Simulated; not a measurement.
# CH2PSi: results and run times by method

CH2PSi (SMILES C=[Si]=[P]) has 5 atoms, and is taken here as neutral and with spin multiplicity 2. A run at the r²SCAN-D4/def2-SVP level (60 basis functions) finished in 1.3 s, on 1 thread of an Intel Xeon 6975P-C (Granite Rapids). Every run below took under ten seconds.

Neighbour distances: Si–P 2.05 Å, Si–C 1.76 Å, C–H 1.08 Å. Single points, run with an electronic-structure code. Settings: unrestricted. Hardware for each run: 1 thread of an Intel Xeon 6975P-C (Granite Rapids).

| Method | Basis | Energy (hartree) | Wall time | Notes |
| --- | --- | --- | --- | --- |
| r²SCAN-D4 | def2-SVP (60 functions) | −669.74760 | 1.3 s | no search from other starts |
| HF | STO-3G (25 functions) | −660.94943 | 0.22 s |  |

No cost ratio is given, since the runs differ in settings. ⟨S²⟩ of the unrestricted determinant reaches 2.03, against 0.75 for a pure spin state.

The r²SCAN-D4/def2-SVP run was launched with `dft run input.yaml --threads 1 --pin off --max-ram 2610MiB --events-out events.jsonl --progress --plain --runs-dir runs`.

Each time is the wall time of a single run on a host shared with other jobs, which makes it rough. The program was a development build of December 2026, and later builds may differ in speed. Unless noted, its times include a search for a lower state from other starts. Results belong to these settings; their convergence is not shown here.
